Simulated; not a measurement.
# Cu2H4O4 at 7 levels of theory: results, times and hardware

Cu2H4O4 has 10 atoms, and is taken here as neutral and with spin multiplicity 1. A run at the MP2/def2-TZVP level (238 basis functions) needed 21 s, on 4 threads of an Arm Neoverse V1, building on an earlier run. Every run below took under a minute.

Neighbour distances: Cu–Cu 3.09 Å, Cu–O 1.79 to 1.94 Å, O–H 0.98 Å. Single points, run with an electronic-structure code. Settings: no search from other starts. Each one ran with 4 threads of an Arm Neoverse V1.

| Method | Basis | Energy (hartree) | Correlation energy (hartree) | HOMO–LUMO gap (eV) | Wall time | Notes |
| --- | --- | --- | --- | --- | --- | --- |
| PBE-D4 | def2-TZVP (238 functions) | −3583.74621 | – | 0.49 | 3.5 s | started from an earlier run |
| B97M-V | def2-TZVP (238 functions) | −3583.74878 | – | 0.54 | 14 s | started from an earlier run |
| r²SCAN-D4 | def2-TZVP (238 functions) | −3584.36727 | – | 0.51 | 7.5 s | started from an earlier run |
| HF | STO-3G (60 functions) | −3538.26398 | – | 5.69 | 2.6 s |  |
| LC-ωPBE | def2-TZVP (238 functions) | −3583.85531 | – | 5.06 | 6.0 s | started from an earlier run |
| PBE0-D4 | def2-TZVP (238 functions) | −3583.66728 | – | 1.65 | 7.0 s | started from an earlier run |
| MP2 | def2-TZVP (238 functions) | −3581.75964 | −2.18004 | – | 21 s | 22 frozen orbitals; started from an earlier run |

No ratio to PBE-D4/def2-TZVP is drawn for the higher levels, because of a start from an earlier run.

The MP2/def2-TZVP run was launched with `dft run in.yaml --threads 4 --pin off --events-out ev --progress --plain --max-ram 4787MiB`.

Each time is the wall time of a single run on a host shared with other jobs, which makes it rough. The times of the program are those of a development build of December 2026. Results belong to these settings; their convergence is not shown here.
